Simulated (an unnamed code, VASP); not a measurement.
# Ga12Al4N16: PBEsol and HSE06

The system is an interface cell of composition Ga12Al4N16. A run at the HSE06 level (32 atoms, 2×2×1 k mesh) finished in 9.1 s in the unnamed code, on one NVIDIA GB300 GPU and 8 threads of an Arm Neoverse V2.

Cell: 32 atoms, edges of 6.228, 6.228 and 10.367 Å, angles of 90°, 90° and 120°. Single point with forces, populations and analysis of states, computed with the unnamed code. Settings: plane waves to 420 eV with PAW; a 2×2×1 k mesh; no spin polarisation. HSE06 took 9.1 s on one NVIDIA GB300 GPU and 8 threads of an Arm Neoverse V2. Result: gap 3.84 eV, largest force 0.087 eV/Å.

The cell is the same as above. Single point with forces and stress, computed with VASP 6.6.1. Settings: plane waves to 520 eV with PAW (Al, Ga_d, N); a 3×3×1 k mesh; no spin polarisation. PBEsol result: gap 2.46 eV, largest force 0.015 eV/Å.

The HSE06 run was launched with `dft run in.yaml --threads 8 --pin off --max-ram 118750MiB --runs-dir r --events-out ev --progress --plain --backend cuda --devices 0,`.

Each time is the wall time of a single run on a host shared with other jobs, which makes it rough. Other jobs may have used the GPU too. The times of the unnamed code are those of a development build of December 2026. Gaps lie between the cell's highest filled and lowest empty level on the k mesh. The results hold for the settings shown, and need not be converged.
